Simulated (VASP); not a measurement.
# Yb2PbGeS4 at 2 levels of theory: results, times and hardware

The system is a crystal of composition Yb2PbGeS4. A run at the r²SCAN level (8 atoms, 5×5×5 k mesh) needed 52 min in VASP, with 1 MPI rank on an Intel Xeon.

Cell: 8 atoms, space group I-42m, edges of 5.750 Å, angles of 107.5°, 107.5° and 113.6°, 18.22 Å³ per atom. Single point with forces, stress and fields on a grid, computed with VASP 6.6.1. Settings: plane waves to 800 eV with PAW (Ge_d, Pb_d, S, Yb); a 5×5×5 k mesh; no spin polarisation. r²SCAN took 52 min with 1 MPI rank on an Intel Xeon. Result: no gap, pressure 18.2 GPa, largest force 0.008 eV/Å.

The time of r²SCAN includes a first step with PBE, which took 24 min.

Another cell: 8 atoms, space group I-42m, edges of 6.271 Å, angles of 114.5°, 114.5° and 99.9°, 23.24 Å³ per atom. Single point with forces, stress and populations, run with VASP 6.6.1. Settings: plane waves to 600 eV with PAW (Ge_d, Pb_d, S, Yb); a 5×5×5 k mesh; spin-polarised. PBE took 2.2 h with 1 MPI rank on an Intel Xeon. Result: no gap, pressure 8.6 GPa, largest force 0.613 eV/Å.

The forces show that the atoms are well away from equilibrium.

Each step of the r²SCAN run was launched with `mpirun -np 1 vasp_std > vasp.out`.

Each time is the wall time of a single run on a shared host, where other jobs can slow it. The results hold for the settings shown, and need not be converged.
